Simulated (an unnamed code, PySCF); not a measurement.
The cost of calculations on C6H4N2Se

C6H4N2Se (SMILES N#Cc1cc(C=N)c[se]1) has 13 atoms, and is taken here as neutral and with spin multiplicity 1. A run at the CCSD(T)/def2-SVP level (164 basis functions) took 39 s in the unnamed code, on 2 threads of an Intel Xeon 6975P-C (Granite Rapids).

Neighbour distances include: C–Se 1.83 to 1.87 Å, C–N 1.16 to 1.27 Å, C–C 1.38 to 1.47 Å, N–H 1.02 Å. Single points, run with the unnamed code. Each run used 2 threads of an Intel Xeon 6975P-C (Granite Rapids).

Method   Basis                       Energy (hartree)  Correlation energy (hartree)  Wall time  Notes
MP2      def2-TZVPP (352 functions)  −2739.94212       −1.59142                      19 s       17 frozen orbitals
CCSD(T)  def2-SVP (164 functions)    −2739.07827       −1.40952                      39 s       17 frozen orbitals

No ratio is drawn from the two times, since the runs differ in settings.

Another geometry was used too. Neighbour distances include: C–Se 1.84 to 1.88 Å, C–N 1.15 to 1.26 Å, C–C 1.37 to 1.46 Å, N–H 1.02 Å. TDDFT calculation with polarisability, computed with PySCF 2.14.0 (with in-house routines). Settings: def2-SVPD (233 functions); density fitting; PBE0 (6 singlets and 2 triplets). Result: lowest singlet excitation 4.45 eV, HOMO–LUMO gap 5.31 eV.

Neighbour distances include: C–Se 1.84 to 1.88 Å, C–N 1.15 to 1.26 Å, C–C 1.37 to 1.46 Å, N–H 1.02 Å. Single point, computed with the unnamed code. Settings: def2-SVP (164 functions); no search from other starts. r²SCAN-D4 took 2.2 s on 2 threads of an Intel Xeon 6975P-C (Granite Rapids). Result: energy −2741.30627 hartree, HOMO–LUMO gap 3.58 eV.

The CCSD(T)/def2-SVP run was launched with:
    dft run input.yaml --threads 2 --pin off --max-ram 5220MiB --events-out events.jsonl --progress --plain --runs-dir runs

Each time is the wall time of a single run on a shared host, where other jobs can slow it. The unnamed code was a development build of December 2026, and later builds may differ in speed. Unless noted, its times include a search for a lower state from other starts. The results hold for the settings shown, and need not be converged.
